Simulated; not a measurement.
# What PBE0 and CCSD(T) cost for GeSbH4S

GeSbH4S (SMILES [SH][GeH2][SbH-]) has 7 atoms, and is taken here with a charge of −1 and with spin multiplicity 1. A run at the CCSD(T)/def2-SVPD level (129 basis functions) finished in 34 s, on 2 threads of an Arm Neoverse V1. Every run below took under a minute.

Neighbour distances include: Ge–Sb 2.58 Å, Ge–S 2.37 Å, Sb–H 1.74 Å, Ge–H 1.56 Å. Single points, run with an electronic-structure code. Settings: core potential. Each run used 2 threads of an Arm Neoverse V1.

| Method | Basis | Energy (hartree) | Correlation energy (hartree) | HOMO–LUMO gap (eV) | Wall time | Notes |
| --- | --- | --- | --- | --- | --- | --- |
| PBE0 | def2-TZVPD (192 functions) | −2717.55886 | – | 3.55 | 8.7 s | also forces |
| MP2 | def2-TZVPPD (229 functions) | −2715.37617 | −0.80732 | – | 8.1 s | 18 frozen orbitals |
| CCSD(T) | def2-SVPD (129 functions) | −2714.73671 | −0.57398 | – | 34 s | 18 frozen orbitals |

No ratio to PBE0/def2-TZVPD is drawn for MP2/def2-TZVPPD or CCSD(T)/def2-SVPD, since the runs differ in settings.

The CCSD(T)/def2-SVPD run was launched with `dft run input.yaml --threads 2 --pin off --max-ram 4350MiB --events-out events.jsonl --progress --plain --runs-dir runs`.

Each time is the wall time of a single run on a host shared with other jobs, which makes it rough. The times of the program are those of a development build of December 2026. Unless noted, its times include a search for a lower state from other starts. Results belong to these settings; their convergence is not shown here.
